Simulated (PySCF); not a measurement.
# The cost of calculations on SiH2SCl2

SiH2SCl2 (SMILES S[SiH](Cl)Cl) has 6 atoms, and is taken here as neutral and with spin multiplicity 1. A run at the B3LYP/cc-pVDZ level (82 basis functions) took 59 s in PySCF, on 1 thread of an Intel Xeon at 2.5 GHz (Skylake/Cascade Lake). Every run below took under five minutes.

Neighbour distances: Si–Cl 2.04 Å, Si–S 2.11 Å, S–H 1.35 Å, Si–H 1.47 Å. Single points with forces, run with PySCF 2.14.0. Each run used 1 thread of an Intel Xeon at 2.5 GHz (Skylake/Cascade Lake).

| Method | Basis | Energy (hartree) | Correlation energy (hartree) | HOMO–LUMO gap (eV) | Dipole (D) | Wall time | Notes |
| --- | --- | --- | --- | --- | --- | --- | --- |
| BLYP | def2-TZVP (160 functions) | −1609.45460 | – | 5.63 | 1.35 | 2.7 min |  |
| TPSS | aug-cc-pVDZ (126 functions) | −1609.51342 | – | 5.91 | 1.45 | 2.7 min |  |
| HF | def2-SVP (82 functions) | −1606.25289 | – | 14.87 | 1.85 | 16 s |  |
| B3LYP | cc-pVDZ (82 functions) | −1609.47970 | – | 7.61 | 1.62 | 59 s |  |
| PBE0 | def2-SVP (82 functions) | −1608.34653 | – | 8.19 | 1.68 | 62 s |  |
| MP2 | 6-31G (56 functions) | −1606.70185 | −0.18172 | – | – | 26 s | 20 frozen orbitals |

No ratio to BLYP/def2-TZVP is drawn for the higher levels, since the runs differ in settings.

Another geometry was used too. Neighbour distances: Si–Cl 2.18 Å, Si–S 2.22 Å, S–H 1.39 Å, Si–H 1.50 Å. Single point, computed with PySCF 2.14.0. Settings: pc-0 (56 functions). CCSD(T) (20 frozen orbitals) took 8.1 s on 1 thread of an Intel Xeon at 2.5 GHz (Skylake/Cascade Lake). Result: energy −1606.09535 hartree, correlation energy −0.19328 hartree.

A busy host probably lengthened the run of CCSD(T).

The B3LYP/cc-pVDZ run was launched with `OMP_NUM_THREADS=1 python job.py`.

Each time is the wall time of a single run on a shared host, where other jobs can slow it. The results hold for the settings shown, and need not be converged.
